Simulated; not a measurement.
# How long does PBE0 take for C7H5NO5W?

C7H5NO5W has 19 atoms, and is taken here with a charge of +1 and with spin multiplicity 2. A run at the PBE0-D4/def2-SVP level (239 basis functions) needed 23 s, on 4 threads of an Arm Neoverse V2.

Neighbour distances include: W–C 2.06 to 2.22 Å, C–O 1.16 to 1.17 Å, C–N 1.33 Å, C–C 1.50 Å. Single points, run with an electronic-structure code. Settings: def2-SVP (239 functions); unrestricted; no search from other starts; core potential. Each run used 4 threads of an Arm Neoverse V2.

| Method | Energy (hartree) | Wall time | Notes |
| --- | --- | --- | --- |
| PBE-D4 | −766.34665 | 11 s | started from an earlier run |
| r²SCAN-D4 | −766.70611 | 24 s | started from an earlier run |
| PBE0-D4 | −766.25116 | 23 s |  |

No ratio to PBE-D4 is drawn for r²SCAN-D4 or PBE0-D4, because of different settings or a start from an earlier run.

The PBE0-D4 run was launched with `dft run in.yaml --threads 4 --pin off --events-out ev --progress --plain --max-ram 6963MiB`.

Each time is the wall time of a single run on a shared host, where other jobs can slow it. The program was a development build of December 2026, and later builds may differ in speed. Results belong to these settings; their convergence is not shown here.
